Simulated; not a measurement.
# Si2NH9O2F2 at 12 levels of theory: results, times and hardware

Si2NH9O2F2 has 16 atoms, and is taken here as neutral and with spin multiplicity 1. A run at the CCSD(T)/def2-TZVPP level (365 basis functions) needed 15 s, on one NVIDIA H100 GPU and 4 threads of an AMD EPYC 7R13 (Zen 3). Every run below took under a minute.

Neighbour distances include: Si–F 1.61 to 1.66 Å, Si–O 1.64 to 1.75 Å, Si–N 1.92 Å, Si–H 1.48 to 1.49 Å. No bond of normal length joins Si2NH7OF2 and H2O, which come within 1.83 Å. The geometry need not be a minimum. Single points, computed with an electronic-structure code.

| Method | Basis | Energy (hartree) | Correlation energy (hartree) | HOMO–LUMO gap (eV) | Wall time | Hardware | Notes |
| --- | --- | --- | --- | --- | --- | --- | --- |
| BLYP-D4 | def2-TZVPP (365 functions) | −989.67139 | – | – | 3.8 s | 1 × NVIDIA H100 + 4 threads, AMD EPYC 7R13 (Zen 3) |  |
| PBE-D4 | def2-TZVPP (365 functions) | −989.00290 | – | – | 4.3 s | 1 × NVIDIA H100 + 4 threads, AMD EPYC 7R13 (Zen 3) |  |
| B97M-V | def2-TZVPP (365 functions) | −989.44870 | – | – | 4.2 s | 1 × NVIDIA H100 + 4 threads, AMD EPYC 7R13 (Zen 3) |  |
| r²SCAN-D4 | def2-TZVPP (365 functions) | −989.49200 | – | – | 4.0 s | 1 × NVIDIA H100 + 4 threads, AMD EPYC 7R13 (Zen 3) |  |
| HF | STO-3G (52 functions) | −973.94439 | – | – | 0.46 s | 4 threads, AMD EPYC 7R13 (Zen 3) |  |
| B3LYP-D4 | def2-TZVPP (365 functions) | −989.79647 | – | – | 3.6 s | 1 × NVIDIA H100 + 4 threads, AMD EPYC 7R13 (Zen 3) |  |
| PBE0-D4 | def2-TZVPP (365 functions) | −989.06856 | – | 8.23 | 3.4 s | 1 × NVIDIA H100 + 4 threads, AMD EPYC 7R13 (Zen 3) |  |
| ωB97M-V | def2-TZVPP (365 functions) | −989.55931 | – | – | 3.6 s | 1 × NVIDIA H100 + 4 threads, AMD EPYC 7R13 (Zen 3) |  |
| B2PLYP | def2-TZVPP (365 functions) | −989.24117 | – | – | 3.5 s | 1 × NVIDIA H100 + 4 threads, AMD EPYC 7R13 (Zen 3) | 15 frozen orbitals |
| MP2 | def2-QZVPP (695 functions) | −988.25794 | −1.62004 | – | 7.0 s | 1 × NVIDIA H100 + 4 threads, AMD EPYC 7R13 (Zen 3) | 15 frozen orbitals |
| RPA@PBE | def2-TZVPP (365 functions) | −988.86206 | −2.36051 | – | 3.9 s | 1 × NVIDIA H100 + 4 threads, AMD EPYC 7R13 (Zen 3) | 15 frozen orbitals |
| CCSD(T) | def2-TZVPP (365 functions) | −988.18405 | −1.58469 | – | 15 s | 1 × NVIDIA H100 + 4 threads, AMD EPYC 7R13 (Zen 3) | 15 frozen orbitals |

No ratio to PBE-D4/def2-TZVPP is drawn for the higher levels, because of different settings or a GPU on a shared host. A busy host probably lengthened the run of BLYP-D4/def2-TZVPP.

The CCSD(T)/def2-TZVPP run was launched with `dft run in.yaml --threads 4 --pin off --events-out ev --progress --plain --max-ram 46080MiB --backend cuda --devices 0, --max-vram 37GiB`.

Each time is the wall time of a single run on a host shared with other jobs, which makes it rough. Other jobs may have used the GPU too. The program was a development build of December 2026, and later builds may differ in speed. Unless noted, its times include a search for a lower state from other starts. Results belong to these settings; their convergence is not shown here.
